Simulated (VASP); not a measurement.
# The cost of calculations on SnBrF

The system is SnBrF in a periodic box. A run at the B3LYP-D4 level (3 atoms, 1×1×1 k mesh) finished in 11 min in VASP, with 1 MPI rank on an Intel Xeon 6975P-C (Granite Rapids).

Cell: 3 atoms, edges of 12.000, 11.000 and 11.000 Å, angles of 90°. Single points with forces and stress, computed with VASP 6.6.1. Settings: a 1×1×1 k mesh; no spin polarisation. Each run used 1 MPI rank on an Intel Xeon 6975P-C (Granite Rapids).
- PBE (plane waves to 520 eV with PAW (Br, F, Sn_d); also fields on a grid): 86 s; gap 3.26 eV, largest force 0.822 eV/Å
- SCAN-D4 (plane waves to 520 eV with PAW (Br, F, Sn_d)): 5.4 min; gap 3.57 eV, largest force 0.344 eV/Å
- B3LYP-D4 (plane waves to 900 eV with PAW (Br, F_h, Sn_d); PRECFOCK = Fast; also fields on a grid): 11 min; gap 4.59 eV, largest force 0.606 eV/Å

No ratio to PBE is drawn for SCAN-D4 or B3LYP-D4, since the runs differ in settings. The gap is 0.31 eV wider with SCAN-D4 than with PBE. The time of B3LYP-D4 includes a first step with PBE, which took 2.4 min.

Each step of the B3LYP-D4 run was launched with `mpirun -np 1 vasp_gam > vasp.out`.

Times are wall-clock times, each measured once on a host shared with other jobs, which makes it rough. Gaps lie between the cell's highest filled and lowest empty level on the k mesh. The results hold for the settings shown, and need not be converged.
